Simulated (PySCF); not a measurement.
Ge3SiH10O at 2 levels of theory: results, times and hardware

Ge3SiH10O (SMILES [GeH3][O][SiH2][GeH2][GeH3]) has 15 atoms, and is taken here as neutral and with spin multiplicity 1. An NMR calculation at the B3LYP/pcSseg-1 level (214 basis functions) finished in 41 s in PySCF, on 1 thread of an Arm Neoverse V1. Every run below took under a minute.

Neighbour distances include: Ge–Ge 2.42 Å, Ge–Si 2.39 Å, Ge–O 1.78 Å, Si–O 1.66 Å. NMR calculations, computed with PySCF 2.14.0 (with in-house routines). Settings: pcSseg-1 (214 functions); density fitting. Each one ran with 1 thread of an Arm Neoverse V1.

Method  Mean H shielding (ppm)  HOMO–LUMO gap (eV)  Wall time  Notes
B3LYP   26.95                   6.62                41 s
PBE0    26.78                   7.02                41 s       continuum solvent, chloroform

No cost ratio is given, since the runs differ in settings.

Times are wall-clock times, each measured once on a shared host, where other jobs can slow it. The results hold for the settings shown, and need not be converged.
